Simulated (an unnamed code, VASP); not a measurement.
# Timings for PtAg2S3: r²SCAN

The system is a crystal of composition PtAg2S3. A relaxation of cell and atoms at the r²SCAN+rVV10 level (6 atoms, 6×6×4 k mesh) took 1.7 h in VASP, with 1 MPI rank on an Intel Xeon (Emerald Rapids).

Starting cell: 6 atoms, space group P-4m2, edges of 3.475, 3.475 and 8.475 Å, angles of 90°, 17.05 Å³ per atom. Relaxation of cell and atoms, computed with VASP 6.6.1. Settings: plane waves to 550 eV with PAW (Ag, Pt, S); a 6×6×4 k mesh; no spin polarisation. r²SCAN+rVV10 took 1.7 h with 1 MPI rank on an Intel Xeon (Emerald Rapids). Result: relaxed volume 18.60 Å³/atom, no gap.

The time of r²SCAN+rVV10 includes a first relaxation with PBE, which took 39 min.

Starting cell: 6 atoms, space group P1, edges of 3.512, 3.448 and 8.394 Å, angles of 88.6°, 89.6° and 89.7°, 16.93 Å³ per atom. Relaxation of cell and atoms, computed with the unnamed code. Settings: plane waves to 420 eV with PAW; a 6×6×2 k mesh; no spin polarisation; PBEsol. Result: relaxed volume 16.76 Å³/atom, no gap.

Each step of the r²SCAN+rVV10 run was launched with `mpirun -np 1 vasp_std > vasp.out`.

Each time is the wall time of a single run on a host shared with other jobs, which makes it rough. The results hold for the settings shown, and need not be converged.
